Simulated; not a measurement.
# MgZn15O16 at 2 levels of theory: results, times and hardware

The system is an interface cell of composition MgZn15O16. A run at the HSE06 level (32 atoms, 4×4×1 k mesh) needed 24 s, on one NVIDIA GB300 GPU and 8 threads of an Arm Neoverse V2. Every run below took under a minute.

Cell: 32 atoms, edges of 3.230, 3.230 and 41.692 Å, angles of 90°, 90° and 120°. Single point with forces, populations and analysis of states, computed with an electronic-structure code. Settings: plane waves to 420 eV with PAW; a 4×4×1 k mesh; no spin polarisation. HSE06 took 24 s on one NVIDIA GB300 GPU and 8 threads of an Arm Neoverse V2. Result: gap 2.58 eV, largest force 0.133 eV/Å.

Another structure of this composition, at the start: 32 atoms, edges of 3.230, 3.230 and 41.818 Å, angles of 90°, 90° and 120°. Relaxation of the atoms and part of the cell, run with an electronic-structure code. Further output: populations. Settings: plane waves to 420 eV with PAW; a 6×6×1 k mesh; no spin polarisation. PBEsol took 8.6 s on one NVIDIA GB300 GPU and 8 threads of an Arm Neoverse V2. Result: gap 0.76 eV.

The HSE06 run was launched with `dft run in.yaml --threads 8 --pin off --max-ram 118750MiB --runs-dir r --events-out ev --progress --plain --backend cuda --devices 0,`.

Times are wall-clock times, each measured once on a shared host, where other jobs can slow it. Other jobs may have used the GPU too. The program was a development build of December 2026, and later builds may differ in speed. Gaps lie between the cell's highest filled and lowest empty level on the k mesh. The results hold for the settings shown, and need not be converged.
